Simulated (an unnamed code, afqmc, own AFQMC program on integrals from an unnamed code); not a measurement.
CH3ClY at 8 levels of theory: results, times and hardware

CH3ClY has 6 atoms, and is taken here as neutral and with spin multiplicity 4, which need not be its ground state.

Neighbour distances: Y–Cl 2.44 Å, Y–C 2.75 Å, C–H 1.10 Å. Single points, computed with the unnamed code. Settings: unrestricted; core potential.

Method   Basis                       Energy (hartree)  Correlation energy (hartree)  Wall time  Hardware                                           Notes
PBE      def2-TZVP (126 functions)   −538.15334        –                             42 s       1 thread, AMD EPYC 7R13 (Zen 3)
r²SCAN   def2-TZVP (126 functions)   −538.36760        –                             87 s       1 thread, AMD EPYC 7R13 (Zen 3)
B3LYP    def2-TZVP (126 functions)   −538.43392        –                             19 s       1 thread, AMD EPYC 7R13 (Zen 3)
PBE0     def2-TZVP (126 functions)   −538.18581        –                             20 s       1 thread, AMD EPYC 7R13 (Zen 3)
ωB97M-V  def2-TZVP (126 functions)   −538.25887        –                             3.0 min    1 thread, AMD EPYC 7R13 (Zen 3)
B2PLYP   def2-TZVP (126 functions)   −538.07962        –                             61 s       1 thread, AMD EPYC 7R13 (Zen 3)                    10 frozen orbitals
CCSD(T)  def2-TZVPP (171 functions)  −537.45395        −0.43586                      40 s       1 × NVIDIA H100 + 1 thread, AMD EPYC 7R13 (Zen 3)  10 frozen orbitals
CCSD(T)  def2-QZVPP (298 functions)  −537.50177        −0.46732                      2.5 min    1 × NVIDIA H100 + 1 thread, AMD EPYC 7R13 (Zen 3)  10 frozen orbitals

No ratio to PBE/def2-TZVP is drawn for the higher levels, because of different hardware or settings or searches for a lower state.

The geometry is the same as above. Single point, computed with afqmc (an in-house AFQMC program). Settings: def2-TZVP (126 functions); unrestricted; 17 correlated electrons; integrals made beforehand; AFQMC/CISD (phaseless, with the CISD trial state; statistical error 0.24 millihartree). Result: energy −537.43847 hartree.

Neighbour distances at the start: Y–Cl 2.44 Å, Y–C 2.36 Å, C–H 1.09 to 1.10 Å. Geometry optimisation, run with the unnamed code. Settings: def2-SVP (78 functions); unrestricted; core potential. PBE0 took 2.4 min on one NVIDIA H100 GPU and 1 thread of an AMD EPYC 7R13 (Zen 3). Result: energy −537.97643 hartree, dipole 6.63 D.

The AFQMC/CISD/def2-TZVP run was launched with:
    afqmc ham --method phaseless --trial cisd --walkers 1000 --populations 20 --least-time 60 --time-step 0.005 --steps-per-block 50 --equilibration-blocks 40 --max-blocks 4000 --target-error 0.00024 --factor-cut 1e-05 --start spin_pure --seed 9563 --release-times 0.24,0.51,0.99,1.5 --release-step 0.03 --release-every 4 --taylor-order 6

Each time is the wall time of a single run on a shared host, where other jobs can slow it. Other jobs may have used the GPU too. The unnamed code was a development build of December 2026, and later builds may differ in speed. Unless noted, its times include a search for a lower state from other starts. The results hold for the settings shown, and need not be converged.
